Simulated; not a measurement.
# How long does r²SCAN take for C2H6BGaS?

C2H6BGaS has 11 atoms, and is taken here with a charge of −1 and with spin multiplicity 2. A run at the r²SCAN-D3(BJ)-ATM/STO-3G level (48 basis functions) took 17 s, on 4 threads of an Arm Neoverse V1.

Neighbour distances include: Ga–S 2.19 Å, Ga–C 1.95 Å, Ga–B 2.04 Å, C–S 1.85 Å. Single points, run with an electronic-structure code. Hardware for each run: 4 threads of an Arm Neoverse V1.
- SVWN5 (x2c-TZVPPall, 267 functions; unrestricted): 4.3 s; energy −2442.37496 hartree
- r²SCAN-D3(BJ)-ATM (STO-3G, 48 functions; restricted open-shell; also forces): 17 s; energy −2399.37554 hartree

No cost ratio is given, since the runs differ in settings.

The r²SCAN-D3(BJ)-ATM/STO-3G run was launched with `dft run in.yaml --threads 4 --pin off --events-out ev --progress --plain --max-ram 10444MiB`.

Times are wall-clock times, each measured once on a shared host, where other jobs can slow it. The times of the program are those of a development build of December 2026. Unless noted, its times include a search for a lower state from other starts. Results belong to these settings; their convergence is not shown here.
